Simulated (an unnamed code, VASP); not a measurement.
# How long does HSE06 take for LiTlSe2?

The system is a crystal of composition LiTlSe2. A run at the HSE06 level (4 atoms, 6×6×2 k mesh) took 43 s in the unnamed code, on 4 threads of an Arm Neoverse V1.

Cell: 4 atoms, space group P3m1, edges of 4.264, 4.264 and 6.964 Å, angles of 90°, 90° and 120°, 27.42 Å³ per atom. Single points with forces and stress, run with the unnamed code. Settings: no spin polarisation.

| Method | Basis | k mesh | Gap (eV) | Pressure (GPa) | Largest force (eV/Å) | Wall time | Hardware | Notes |
| --- | --- | --- | --- | --- | --- | --- | --- | --- |
| PBE | PAW, 420 eV | 12×12×4 | none | 1.2 | 0.237 | 13 s | 2 threads, Arm Neoverse V1 | also bands on a path |
| r²SCAN | PAW, 500 eV | 6×6×4 | none | 0.0 | 0.001 | 10 s | 2 threads, Arm Neoverse V1 |  |
| HSE06 | PAW, 420 eV | 6×6×2 | 0.37 | −0.4 | 0.150 | 43 s | 4 threads, Arm Neoverse V1 | also fields on a grid |

No ratio to PBE is drawn for r²SCAN or HSE06, since the runs differ in hardware or settings.

The cell is the same as above. Single points with forces and stress, computed with VASP 6.6.1. Settings: no spin polarisation. Each one ran with 1 MPI rank on an Intel Xeon.

| Method | Basis | k mesh | Gap (eV) | Pressure (GPa) | Largest force (eV/Å) |
| --- | --- | --- | --- | --- | --- |
| PBE | PAW (Li_sv, Se, Tl_d), 750 eV | 6×6×4 | none | 1.3 | 0.250 |
| r²SCAN | PAW (Li_sv, Se, Tl_d), 830 eV | 12×12×4 | none | −0.1 | 0.041 |
| HSE06 | PAW (Li_sv, Se, Tl_d), 650 eV | 6×6×2 | 0.36 | −0.4 | 0.156 |

Starting cell: 4 atoms, space group P3m1, edges of 4.245, 4.245 and 6.829 Å, angles of 90°, 90° and 120°, 26.64 Å³ per atom. Relaxation of cell and atoms, computed with the unnamed code. Settings: plane waves to 500 eV with PAW; a 6×6×4 k mesh; no spin polarisation. r²SCAN+rVV10 took 63 s on 2 threads of an Arm Neoverse V1. Result: relaxed volume 26.78 Å³/atom, no gap.

The HSE06 (unnamed code) run was launched with `dft run input.yaml --threads 4 --pin off --max-ram 3686MiB --backend cpu --events-out ev --progress --plain --runs-dir out`.

Each time is the wall time of a single run on a host shared with other jobs, which makes it rough. The times of the unnamed code are those of a development build of December 2026. Gaps are read on the k mesh, which can miss the band edges. Results belong to these settings; their convergence is not shown here.
